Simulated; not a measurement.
GaBSb2: results and run times by method

The system is a crystal of composition GaBSb2. A run at the HSE06 level (8 atoms, 4×4×4 k mesh) finished in 8.5 min, on 4 threads of an Intel Xeon at 2.5 GHz (Skylake/Cascade Lake).

Cell: 8 atoms, space group I-42d, edges of 6.896 Å, angles of 130.9°, 130.9° and 71.9°, 22.89 Å³ per atom. Single points with forces, stress and bands on a path, computed with an electronic-structure code. Settings: no spin polarisation. Each run used 4 threads of an Intel Xeon at 2.5 GHz (Skylake/Cascade Lake).

Method  Basis        k mesh  Gap (eV)  Pressure (GPa)  Largest force (eV/Å)  Wall time  Notes
PBE     PAW, 420 eV  6×6×6   0.39      1.7             0.166                 28 s
r²SCAN  PAW, 500 eV  6×6×6   0.56      0.0             0.001                 30 s
HSE06   PAW, 420 eV  4×4×4   0.90      −0.5            0.122                 8.5 min    also fields on a grid
PBE0    PAW, 420 eV  4×4×4   1.51      −0.7            0.106                 10 min

No ratio to PBE is drawn for r²SCAN, HSE06 or PBE0, since the runs differ in settings.

Starting cell: 8 atoms, space group I-42d, edges of 6.945 Å, angles of 130.8°, 130.8° and 72.1°, 23.44 Å³ per atom. Relaxation of cell and atoms, computed with an electronic-structure code. Further output: fields on a grid. Settings: plane waves to 500 eV with PAW; a 6×6×6 k mesh; no spin polarisation. r²SCAN took 2.4 min on 4 threads of an Intel Xeon at 2.5 GHz (Skylake/Cascade Lake). Result: relaxed volume 22.89 Å³/atom, gap 0.56 eV.

The HSE06 run was launched with:
    dft run input.yaml --threads 4 --pin off --max-ram 6451MiB --backend cpu --events-out ev --progress --plain --runs-dir out

Each time is the wall time of a single run on a host shared with other jobs, which makes it rough. The program was a development build of December 2026, and later builds may differ in speed. Gaps are read on the k mesh, which can miss the band edges. Results belong to these settings; their convergence is not shown here.
